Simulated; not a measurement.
# The cost of calculations on ZrHOICl2

ZrHOICl2 has 6 atoms, and is taken here with a charge of +1 and with spin multiplicity 2. A run at the B2PLYP/def2-TZVP level (201 basis functions) finished in 73 s, on 2 threads of an AMD EPYC 7R13 (Zen 3).

Neighbour distances: Zr–I 2.71 Å, Zr–Cl 2.34 Å, Zr–O 1.88 Å, O–H 0.96 Å. The geometry need not be a minimum. Single points, run with an electronic-structure code. Settings: def2-TZVP (201 functions); unrestricted; core potential. Hardware for each run: 2 threads of an AMD EPYC 7R13 (Zen 3).

| Method | Energy (hartree) | Wall time | Notes |
| --- | --- | --- | --- |
| PBE | −1340.55183 | 35 s |  |
| r²SCAN | −1341.04594 | 1.8 min |  |
| B3LYP | −1341.13331 | 66 s |  |
| PBE0 | −1340.60962 | 59 s |  |
| ωB97M-V | −1340.82391 | 3.8 min |  |
| B2PLYP | −1340.25296 | 73 s | 24 frozen orbitals |

No ratio to PBE is drawn for the higher levels, because of searches for a lower state.

The B2PLYP run was launched with `dft run in.yaml --threads 2 --pin off --events-out ev --progress --plain --max-ram 16640MiB --backend cpu`.

Each time is the wall time of a single run on a host shared with other jobs, which makes it rough. The program was a development build of December 2026, and later builds may differ in speed. Unless noted, its times include a search for a lower state from other starts. Results belong to these settings; their convergence is not shown here.
